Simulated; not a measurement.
# C5H9N: results and run times by method

C5H9N (SMILES CC=CC=NC) has 15 atoms, and is taken here as neutral and with spin multiplicity 1. A run at the CCSD(T)/def2-SVP level (129 basis functions) took 22 s, on 2 threads of an Intel Xeon Platinum 8375C (Ice Lake). Every run below took under a minute.

Neighbour distances: C–N 1.28 to 1.45 Å, C–C 1.35 to 1.50 Å, C–H 1.09 to 1.11 Å. Single points, run with an electronic-structure code. Each one ran with 2 threads of an Intel Xeon Platinum 8375C (Ice Lake).

| Method | Basis | Energy (hartree) | Correlation energy (hartree) | Wall time | Notes |
| --- | --- | --- | --- | --- | --- |
| MP2 | def2-TZVPP (312 functions) | −250.10945 | −1.03442 | 11 s | 6 frozen orbitals |
| CCSD(T) | def2-SVP (129 functions) | −249.74258 | −0.94443 | 22 s | 6 frozen orbitals |

No ratio is drawn from the two times, since the runs differ in settings.

Another geometry was used too. Neighbour distances: C–N 1.27 to 1.44 Å, C–C 1.34 to 1.49 Å, C–H 1.08 to 1.09 Å. Single point, computed with an electronic-structure code. Settings: def2-SVP (129 functions); no search from other starts. r²SCAN-D4 took 1.6 s on 2 threads of an Intel Xeon Platinum 8375C (Ice Lake). Result: energy −250.31317 hartree, HOMO–LUMO gap 3.46 eV.

The CCSD(T)/def2-SVP run was launched with `dft run input.yaml --threads 2 --pin off --max-ram 5220MiB --events-out events.jsonl --progress --plain --runs-dir runs`.

Times are wall-clock times, each measured once on a host shared with other jobs, which makes it rough. The program was a development build of December 2026, and later builds may differ in speed. Unless noted, its times include a search for a lower state from other starts. The results hold for the settings shown, and need not be converged.
